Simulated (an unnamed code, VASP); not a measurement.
# How long does r²SCAN take for Al13B3N16?

The system is a periodic cell of composition Al13B3N16. A run at the r²SCAN level (96 atoms, 1×1×1 shifted k mesh) took 7.3 s in the unnamed code, on one NVIDIA H100 GPU and 4 threads of an AMD EPYC 7R13 (Zen 3).

Cell: 96 atoms, space group P1, edges of 9.040, 10.456 and 9.667 Å, angles of 90°, 9.52 Å³ per atom. Single point with forces, populations and analysis of states, computed with the unnamed code. Settings: plane waves to 500 eV with PAW; a 1×1×1 shifted k mesh; no spin polarisation; symmetry off. r²SCAN took 7.3 s on one NVIDIA H100 GPU and 4 threads of an AMD EPYC 7R13 (Zen 3). Result: gap 5.21 eV, largest force 0.339 eV/Å.

The cell is the same as above. Single point with forces and stress, run with VASP 6.6.1. Settings: plane waves to 520 eV with PAW (Al, B, N); a 1×1×1 shifted k mesh; no spin polarisation; symmetry off; PBEsol with 1 MPI rank on an AMD EPYC 7R43 (Zen 3). Result: gap 4.46 eV, pressure 0.1 GPa, largest force 0.034 eV/Å.

The r²SCAN run was launched with `dft run in.yaml --threads 4 --pin off --max-ram 38950MiB --runs-dir r --events-out ev --progress --plain --backend cuda --devices 0, --max-vram 37GiB`.

Each time is the wall time of a single run on a host shared with other jobs, which makes it rough. Other jobs may have used the GPU too. The unnamed code was a development build of December 2026, and later builds may differ in speed. Gaps are read on the k mesh, which can miss the band edges. The results hold for the settings shown, and need not be converged.
